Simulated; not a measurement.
# How long does r²SCAN take for Rb2PdCl4?

The system is a crystal of composition Rb2PdCl4. A relaxation of cell and atoms at the r²SCAN+rVV10 level (7 atoms, 4×4×4 k mesh) finished in 42 s, on 4 threads of an Arm Neoverse V1. Every run below took under a minute.

Starting cell: 7 atoms, space group I4/mmm, edges of 6.675 Å, angles of 115°, 115° and 99°, 31.91 Å³ per atom. Relaxation of cell and atoms, run with an electronic-structure code. Settings: plane waves to 500 eV with PAW; a 4×4×4 k mesh; no spin polarisation. r²SCAN+rVV10 took 42 s on 4 threads of an Arm Neoverse V1. Result: relaxed volume 31.40 Å³/atom, gap 1.93 eV.

Starting cell: 7 atoms, space group P1, edges of 6.591, 6.626 and 6.679 Å, angles of 113.6°, 115.8° and 99.9°, 31.22 Å³ per atom. Relaxation of cell and atoms, computed with an electronic-structure code. Settings: plane waves to 420 eV with PAW; a 4×4×4 k mesh; no spin polarisation. PBEsol took 31 s on 4 threads of an Arm Neoverse V1. Result: relaxed volume 31.96 Å³/atom, gap 1.75 eV.

The r²SCAN+rVV10 run was launched with `dft run input.yaml --threads 4 --pin off --max-ram 4608MiB --backend cpu --events-out ev --progress --plain --runs-dir out`.

Each time is the wall time of a single run on a host shared with other jobs, which makes it rough. The times of the program are those of a development build of December 2026. Gaps are read on the k mesh, which can miss the band edges. The results hold for the settings shown, and need not be converged.
